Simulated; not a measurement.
# What PBE and CCSD(T) cost for GeSi4H12

GeSi4H12 has 17 atoms, and is taken here as neutral and with spin multiplicity 1. A run at the CCSD(T)/def2-SVP level (164 basis functions) needed 25 s, on 4 threads of an Arm Neoverse V2, building on an earlier run. Every run below took under a minute.

Neighbour distances: Ge–Si 2.38 Å, Si–Si 2.35 Å, Ge–H 1.54 Å, Si–H 1.50 Å. Single points, computed with an electronic-structure code. Settings: no search from other starts. Each run used 4 threads of an Arm Neoverse V2.

| Method | Basis | Energy (hartree) | Correlation energy (hartree) | HOMO–LUMO gap (eV) | Dipole (D) | Wall time | Notes |
| --- | --- | --- | --- | --- | --- | --- | --- |
| PBE-D4 | def2-TZVP (268 functions) | −3241.29164 | – | 5.60 | 0.13 | 3.8 s | started from an earlier run; also forces |
| r²SCAN-D4 | def2-TZVP (268 functions) | −3242.09842 | – | 6.02 | – | 6.5 s | started from an earlier run |
| HF | STO-3G (66 functions) | −3201.20944 | – | 17.48 | – | 0.30 s |  |
| B3LYP-D4 | def2-TZVP (268 functions) | −3242.38476 | – | 7.07 | – | 6.0 s | started from an earlier run |
| PBE0-D4 | def2-TZVP (268 functions) | −3241.47305 | – | 7.42 | – | 7.0 s | started from an earlier run |
| r²SCAN0-D4 | def2-TZVP (268 functions) | −3242.06853 | – | 7.66 | – | 9.0 s | started from an earlier run |
| MP2 | def2-TZVP (268 functions) | −3238.84673 | −0.73435 | – | – | 4.8 s | 29 frozen orbitals; started from an earlier run |
| CCSD(T) | def2-SVP (164 functions) | −3238.20432 | −0.76303 | – | – | 25 s | 29 frozen orbitals; started from an earlier run |

No ratio to PBE-D4/def2-TZVP is drawn for the higher levels, since the runs differ in settings.

The CCSD(T)/def2-SVP run was launched with `dft run in.yaml --threads 4 --pin off --events-out ev --progress --plain --max-ram 4787MiB`.

Times are wall-clock times, each measured once on a shared host, where other jobs can slow it. The program was a development build of December 2026, and later builds may differ in speed. The results hold for the settings shown, and need not be converged.
